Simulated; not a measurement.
# What PBE and CCSD(T) cost for CH6N2O2

CH6N2O2 has 11 atoms, and is taken here as neutral and with spin multiplicity 1. A run at the CCSD(T)/def2-TZVPP level (239 basis functions) needed 3.0 min, on 4 threads of an Arm Neoverse V1. Every run below took under five minutes.

Neighbour distances: C–O 1.22 to 1.33 Å, C–N 1.36 Å, O–H 1.01 Å, N–H 1.00 to 1.02 Å. No bond of normal length joins CH3NO2 and NH3, which come within 1.70 Å. The geometry need not be a minimum. Single points, run with an electronic-structure code. Each run used 4 threads of an Arm Neoverse V1.

| Method | Basis | Energy (hartree) | Correlation energy (hartree) | HOMO–LUMO gap (eV) | Wall time | Notes |
| --- | --- | --- | --- | --- | --- | --- |
| BLYP-D4 | def2-TZVPP (239 functions) | −301.79663 | – | – | 1.9 s |  |
| PBE-D4 | def2-TZVPP (239 functions) | −301.52738 | – | – | 1.7 s |  |
| B97M-V | def2-TZVPP (239 functions) | −301.78916 | – | – | 7.5 s |  |
| r²SCAN-D4 | def2-TZVPP (239 functions) | −301.70260 | – | – | 3.5 s |  |
| HF | STO-3G (31 functions) | −296.01645 | – | – | 0.10 s |  |
| B3LYP-D4 | def2-TZVPP (239 functions) | −301.87198 | – | – | 2.2 s |  |
| PBE0-D4 | def2-TZVPP (239 functions) | −301.52974 | – | 8.50 | 2.4 s |  |
| ωB97M-V | def2-TZVPP (239 functions) | −301.75126 | – | – | 7.0 s |  |
| B2PLYP | def2-TZVPP (239 functions) | −301.63978 | – | – | 5.5 s | 5 frozen orbitals |
| MP2 | def2-QZVPP (465 functions) | −301.33716 | −1.15446 | – | 21 s | 5 frozen orbitals |
| RPA@PBE | def2-TZVPP (239 functions) | −301.77415 | −1.66458 | – | 6.0 s | 5 frozen orbitals |
| CCSD(T) | def2-TZVPP (239 functions) | −301.30386 | −1.13499 | – | 3.0 min | 5 frozen orbitals |

With matching settings and hardware, B2PLYP/def2-TZVPP took about 3.2 times as long as PBE-D4/def2-TZVPP, RPA@PBE/def2-TZVPP about 3.5 times and CCSD(T)/def2-TZVPP about 100 times. No ratio to PBE-D4/def2-TZVPP is drawn for MP2/def2-QZVPP, since the runs differ in settings.

The CCSD(T)/def2-TZVPP run was launched with `dft run in.yaml --threads 4 --pin off --events-out ev --progress --plain --max-ram 9574MiB`.

Times are wall-clock times, each measured once on a host shared with other jobs, which makes it rough. The times of the program are those of a development build of December 2026. Unless noted, its times include a search for a lower state from other starts. The results hold for the settings shown, and need not be converged.
